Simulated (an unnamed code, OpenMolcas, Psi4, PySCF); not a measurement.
# Timings for NHO: PBE, CCSD(T) and more

NHO has 3 atoms, and is taken here with a charge of −1 and with spin multiplicity 2. A run at the CCSD(T)/def2-TZVPPD level (94 basis functions) needed 29 s in the unnamed code, on 1 thread of an Arm Neoverse V2.

Neighbour distances: N–O 1.19 Å, N–H 1.06 Å. Single points, computed with the unnamed code. Settings: unrestricted.

| Method | Basis | Energy (hartree) | Correlation energy (hartree) | Wall time | Hardware | Notes |
| --- | --- | --- | --- | --- | --- | --- |
| PBE | def2-TZVPPD (94 functions) | −130.39487 | – | 20 s | 1 thread, Arm Neoverse V2 |  |
| revPBE | def2-TZVPPD (94 functions) | −130.49640 | – | 23 s | 1 thread, Arm Neoverse V2 |  |
| r²SCAN | def2-TZVPPD (94 functions) | −130.46161 | – | 33 s | 1 thread, Arm Neoverse V2 |  |
| HF | def2-TZVPPD (94 functions) | −129.82438 | – | 3.6 s | 1 thread, Arm Neoverse V2 |  |
| B3LYP | def2-TZVPPD (94 functions) | −130.53375 | – | 5.1 s | 1 thread, Arm Neoverse V2 |  |
| PBE0 | def2-TZVPPD (94 functions) | −130.38657 | – | 5.4 s | 1 thread, Arm Neoverse V2 |  |
| ωB97M-V | def2-TZVPPD (94 functions) | −130.48717 | – | 36 s | 1 thread, Arm Neoverse V2 |  |
| B2PLYP | def2-TZVPPD (94 functions) | −130.43806 | – | 6.3 s | 1 thread, Arm Neoverse V2 | 2 frozen orbitals |
| MP2 | def2-TZVPPD (94 functions) | −130.26368 | −0.43930 | 8.7 s | 1 thread, Arm Neoverse V2 | 2 frozen orbitals |
| RPA@PBE | def2-TZVPPD (94 functions) | −130.48381 | −0.68556 | 32 s | 1 thread, Arm Neoverse V2 | 2 frozen orbitals |
| CCSD(T) | def2-TZVPPD (94 functions) | −130.29004 | −0.46566 | 29 s | 1 thread, Arm Neoverse V2 | 2 frozen orbitals |
| CCSDT | STO-3G (11 functions) | −127.93076 | −0.07707 | 0.32 s | 1 thread, AMD EPYC 7R43 (Zen 3) | 2 frozen orbitals |
| CCSDT(Q) | STO-3G (11 functions) | −127.93081 | −0.07712 | 0.46 s | 1 thread, AMD EPYC 7R43 (Zen 3) | 2 frozen orbitals |
| CCSDTQ | STO-3G (11 functions) | −127.93081 | −0.07712 | 25 s | 1 thread, AMD EPYC 7R43 (Zen 3) | 2 frozen orbitals |
| full CI | STO-3G (11 functions) | −127.93081 | – | 0.22 s | 1 thread, AMD EPYC 7R43 (Zen 3) | 2 frozen orbitals |

No ratio to PBE/def2-TZVPPD is drawn for the higher levels, because of different hardware or settings or searches for a lower state. The highest filled level lies above zero in at least one run, where the extra charge is then held only by the finite basis. MP2/def2-TZVPPD gives 94 % of the correlation energy of CCSD(T)/def2-TZVPPD.

The geometry is the same as above. Single points, computed with Psi4 1.11. Settings: def2-TZVPPD (94 functions); unrestricted. Hardware for each run: 1 thread of an Intel Xeon at 2.5 GHz (Skylake/Cascade Lake).

| Method | Energy (hartree) | Correlation energy (hartree) | Notes |
| --- | --- | --- | --- |
| PBE | −130.39487 | – |  |
| r²SCAN | −130.46161 | – | also forces |
| HF | −129.82438 | – |  |
| ωB97M-V | −130.48717 | – |  |
| DSD-PBEP86 | −130.32469 | – | 2 frozen orbitals; density fitting for correlation |
| MP2 | −130.26368 | −0.43930 | 2 frozen orbitals |
| MP3 | −130.26664 | −0.44226 | 2 frozen orbitals |
| CCSD(T) | −130.29004 | −0.46566 | 2 frozen orbitals |

The highest filled level lies above zero in at least one run, where the extra charge is then held only by the finite basis. MP2 gives 94 % of the correlation energy of CCSD(T).

The geometry is the same as above. Single points, computed with PySCF 2.14.0. Settings: def2-TZVPPD (94 functions); unrestricted. Each run used 1 thread of an Arm Neoverse N1.

| Method | Energy (hartree) | Correlation energy (hartree) | Notes |
| --- | --- | --- | --- |
| PBE | −130.39487 | – |  |
| r²SCAN | −130.46161 | – |  |
| B3LYP | −130.53375 | – |  |
| B2PLYP | −130.43806 | – | 2 frozen orbitals |
| CCSD(T) | −130.29004 | −0.46566 | 2 frozen orbitals |

The highest filled level lies above zero in at least one run, where the extra charge is then held only by the finite basis.

The geometry is the same as above. Single points, run with OpenMolcas 26.06. Settings: def2-TZVPPD (94 functions). Each one ran with 1 thread of an Arm Neoverse V1.

| Method | Energy (hartree) | Notes |
| --- | --- | --- |
| PBE | −130.39487 | unrestricted |
| r²SCAN | −130.46161 | unrestricted |
| HF | −129.82438 | unrestricted |
| B3LYP | −130.53375 | unrestricted |
| CCSD(T) | −130.29014 | 2 frozen orbitals; restricted open-shell |

The highest filled level lies above zero in at least one run, where the extra charge is then held only by the finite basis.

The CCSD(T)/def2-TZVPPD (unnamed code) run was launched with `dft run molecule.yaml --threads 1 --pin off --max-ram 3480MiB --events-out events.jsonl --progress --plain --runs-dir runs`.

Times are wall-clock times, each measured once on a shared host, where other jobs can slow it. The unnamed code was a development build of December 2026, and later builds may differ in speed. Unless noted, its times include a search for a lower state from other starts. Results belong to these settings; their convergence is not shown here.
